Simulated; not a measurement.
# What PBE and MP2 cost for SiH3O2

SiH3O2 has 6 atoms, and is taken here with a charge of +1 and with spin multiplicity 1. A run at the MP2/def2-TZVP level (117 basis functions) took 11 s, on 1 thread of an Arm Neoverse V2. Every run below took under a minute.

Neighbour distances: Si–O 1.63 to 1.65 Å, Si–H 1.48 to 1.49 Å, O–H 0.96 Å. Single points, run with an electronic-structure code. Each run used 1 thread of an Arm Neoverse V2.

| Method | Basis | Energy (hartree) | Correlation energy (hartree) | HOMO–LUMO gap (eV) | Wall time | Notes |
| --- | --- | --- | --- | --- | --- | --- |
| PBE | def2-TZVP (117 functions) | −441.08426 | – | – | 11 s |  |
| revPBE | def2-TZVP (117 functions) | −441.28567 | – | – | 11 s |  |
| HF | def2-TZVP (117 functions) | −440.02752 | – | 9.17 | 6.9 s |  |
| B3LYP | 6-31G* (55 functions) | −441.28111 | – | 1.61 | 3.9 s |  |
| MP2 | def2-TZVP (117 functions) | −440.57305 | −0.54552 | – | 11 s | 7 frozen orbitals |

No ratio to PBE/def2-TZVP is drawn for B3LYP/6-31G* or MP2/def2-TZVP, because of different settings or searches for a lower state.

The MP2/def2-TZVP run was launched with `dft run run.yaml --threads 1 --pin off --max-ram 2610MiB --events-out events.jsonl --progress --plain --runs-dir runs`.

Each time is the wall time of a single run on a shared host, where other jobs can slow it. The program was a development build of December 2026, and later builds may differ in speed. Unless noted, its times include a search for a lower state from other starts. The results hold for the settings shown, and need not be converged.
